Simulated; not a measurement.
# C2H4BN at 11 levels of theory: results, times and hardware

C2H4BN (SMILES BC#CN) has 8 atoms, and is taken here as neutral and with spin multiplicity 1. A run at the CCSD(T)/def2-TZVPP level (180 basis functions) needed 26 s, on 2 threads of an Arm Neoverse V2. Every run below took under a minute.

Neighbour distances include: C–N 1.31 Å, C–C 1.23 Å, B–C 1.47 Å, N–H 1.01 Å. Single points, run with an electronic-structure code. Hardware for each run: 2 threads of an Arm Neoverse V2.

| Method | Basis | Energy (hartree) | Correlation energy (hartree) | HOMO–LUMO gap (eV) | Dipole (D) | Wall time | Notes |
| --- | --- | --- | --- | --- | --- | --- | --- |
| BLYP-D4 | def2-TZVPP (180 functions) | −158.16500 | – | 3.95 | – | 1.4 s |  |
| revPBE-D4 | def2-TZVPP (180 functions) | −158.18197 | – | 3.98 | – | 1.2 s |  |
| B97M-V | def2-TZVPP (180 functions) | −158.21457 | – | 4.46 | – | 4.9 s |  |
| r²SCAN-D4 | def2-TZVPP (180 functions) | −158.11331 | – | 4.41 | 4.47 | 2.9 s | also forces |
| HSE06-D4 | def2-TZVPP (180 functions) | −158.00450 | – | 5.13 | – | 1.8 s |  |
| PBE0-D4 | def2-TZVPP (180 functions) | −158.01379 | – | 5.90 | – | 1.6 s |  |
| ωB97X-V | def2-TZVPP (180 functions) | −158.15659 | – | 10.21 | – | 4.8 s |  |
| PBE-QIDH | def2-TZVPP (180 functions) | −157.97945 | – | – | – | 2.6 s | 4 frozen orbitals |
| MP2 | def2-QZVPP (348 functions) | −157.84586 | −0.64551 | – | – | 9.0 s | 4 frozen orbitals |
| RPA@PBE | def2-TZVPP (180 functions) | −158.14987 | −0.99721 | – | – | 3.0 s | 4 frozen orbitals |
| CCSD(T) | def2-TZVPP (180 functions) | −157.85339 | −0.65994 | – | – | 26 s | 4 frozen orbitals |

With matching settings and hardware, PBE-QIDH/def2-TZVPP took about 1.8 times as long as BLYP-D4/def2-TZVPP, RPA@PBE/def2-TZVPP about 2.1 times and CCSD(T)/def2-TZVPP about 18 times. No ratio to BLYP-D4/def2-TZVPP is drawn for r²SCAN-D4/def2-TZVPP or MP2/def2-QZVPP, since the runs differ in settings.

The CCSD(T)/def2-TZVPP run was launched with `dft run in.yaml --threads 2 --pin off --events-out ev --progress --plain --max-ram 4352MiB`.

Each time is the wall time of a single run on a host shared with other jobs, which makes it rough. The program was a development build of December 2026, and later builds may differ in speed. Unless noted, its times include a search for a lower state from other starts. The results hold for the settings shown, and need not be converged.
